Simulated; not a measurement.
# Si16C15PH at 2 levels of theory: results, times and hardware

The system is a supercell of composition Si16C15PH with a charge of +1 per cell. A run at the HSE06 level (33 atoms, 1×1×1 shifted k mesh) needed 9.9 s, on one NVIDIA H100 GPU and 4 threads of an AMD EPYC 7R13 (Zen 3). Every run below took under a minute.

Cell: 33 atoms, edges of 6.156, 6.156 and 10.076 Å, angles of 90°, 90° and 120°, 10.02 Å³ per atom. Single points with forces, populations and analysis of states, computed with an electronic-structure code. Settings: a 1×1×1 shifted k mesh; spin-polarised; symmetry off.
- r²SCAN (plane waves to 500 eV with PAW): 20 s on 4 threads of an AMD EPYC 7R13 (Zen 3); gap 1.24 eV, largest force 0.221 eV/Å, net moment 1.00 μB
- HSE06 (plane waves to 420 eV with PAW): 9.9 s on one NVIDIA H100 GPU and 4 threads of an AMD EPYC 7R13 (Zen 3); largest force 0.167 eV/Å

No ratio is drawn from the two times, since the runs differ in hardware and settings. At one k point in this cell, the results of HSE06 may be off.

The HSE06 run was launched with `dft run in.yaml --threads 4 --pin off --max-ram 42750MiB --runs-dir r --events-out ev --progress --plain --backend cuda --devices 0, --max-vram 37GiB`.

Each time is the wall time of a single run on a shared host, where other jobs can slow it. Other jobs may have used the GPU too. The times of the program are those of a development build of December 2026. With spin, its times can include a search for a lower state. Gaps lie between the cell's highest filled and lowest empty level on the k mesh. The 1×1×1 mesh is coarse, and a denser one would cost more. Results belong to these settings; their convergence is not shown here.
